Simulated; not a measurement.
# Si3Br: results and run times by method

The system is a crystal of composition Si3Br. A run at the r²SCAN level (8 atoms, 12×12×12 k mesh) needed 97 s, on 1 thread of an Intel Xeon at 2.7 GHz. Every run below took under five minutes.

Cell: 8 atoms, space group R-3m, edges of 15.333 Å, angles of 14.6°, 24.99 Å³ per atom. Single points, run with an electronic-structure code. Settings: a 12×12×12 k mesh; no spin polarisation. Each run used 1 thread of an Intel Xeon at 2.7 GHz.

| Method | Basis | Gap (eV) | Pressure (GPa) | Largest force (eV/Å) | Wall time | Notes |
| --- | --- | --- | --- | --- | --- | --- |
| PBE | PAW, 420 eV | 0.90 | – | – | 88 s | started from an earlier run; also analysis of states |
| r²SCAN | PAW, 500 eV | 1.11 | −1.3 | 0.179 | 97 s | also forces and stress |

No ratio is drawn from the two times, since the runs differ in settings.

The r²SCAN run was launched with `dft run input.yaml --threads 1 --pin off --max-ram 2560MiB --backend cpu --events-out ev --progress --plain --runs-dir out`.

Times are wall-clock times, each measured once on a shared host, where other jobs can slow it. The times of the program are those of a development build of December 2026. Gaps are read on the k mesh, which can miss the band edges. Results belong to these settings; their convergence is not shown here.
